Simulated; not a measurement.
Si2H3F2 at 2 levels of theory: results, times and hardware

Si2H3F2 (SMILES F[Si-2][SiH2]F.[H+]) has 7 atoms, and is taken here with a charge of −1 and with spin multiplicity 1. A run at the r²SCAN-D4/def2-SVPD level (118 basis functions) needed 1.4 s, on 2 threads of an Intel Xeon Platinum 8488C (Sapphire Rapids). Every run below took under ten seconds.

Neighbour distances: Si–Si 2.29 Å, Si–F 1.70 to 1.74 Å, Si–H 1.45 to 1.48 Å. No bond of normal length joins Si2H2F2 and H, which come within 2.12 Å. Single points, run with an electronic-structure code. Each one ran with 2 threads of an Intel Xeon Platinum 8488C (Sapphire Rapids).

Method     Basis                      Energy (hartree)  HOMO–LUMO gap (eV)  Wall time  Notes
r²SCAN-D4  def2-SVPD (118 functions)  −780.04249        1.57                1.4 s      no search from other starts
HF         STO-3G (31 functions)      −768.66239        –                   0.12 s

No cost ratio is given, since the runs differ in settings.

The r²SCAN-D4/def2-SVPD run was launched with:
    dft run input.yaml --threads 2 --pin off --max-ram 4350MiB --events-out events.jsonl --progress --plain --runs-dir runs

Times are wall-clock times, each measured once on a host shared with other jobs, which makes it rough. The program was a development build of December 2026, and later builds may differ in speed. Unless noted, its times include a search for a lower state from other starts. The results hold for the settings shown, and need not be converged.
